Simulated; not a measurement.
# How long does r²SCAN take for CH6BNSe?

CH6BNSe (SMILES BN(C)[SeH]) has 10 atoms, and is taken here as neutral and with spin multiplicity 1. A run at the r²SCAN-D4/def2-SVP level (104 basis functions) needed 1.8 s, on 2 threads of an Arm Neoverse V1. Every run below took under ten seconds.

Neighbour distances include: N–Se 1.88 Å, C–N 1.45 Å, B–N 1.39 Å, Se–H 1.47 Å. Single points, computed with an electronic-structure code. Each one ran with 2 threads of an Arm Neoverse V1.

| Method | Basis | Energy (hartree) | Wall time | Notes |
| --- | --- | --- | --- | --- |
| r²SCAN-D4 | def2-SVP (104 functions) | −2522.40119 | 1.8 s | no search from other starts |
| HF | STO-3G (39 functions) | −2492.58383 | 0.20 s |  |

No ratio is drawn from the two times, since the runs differ in settings.

The r²SCAN-D4/def2-SVP run was launched with `dft run input.yaml --threads 2 --pin off --max-ram 4350MiB --events-out events.jsonl --progress --plain --runs-dir runs`.

Times are wall-clock times, each measured once on a shared host, where other jobs can slow it. The times of the program are those of a development build of December 2026. Unless noted, its times include a search for a lower state from other starts. Results belong to these settings; their convergence is not shown here.
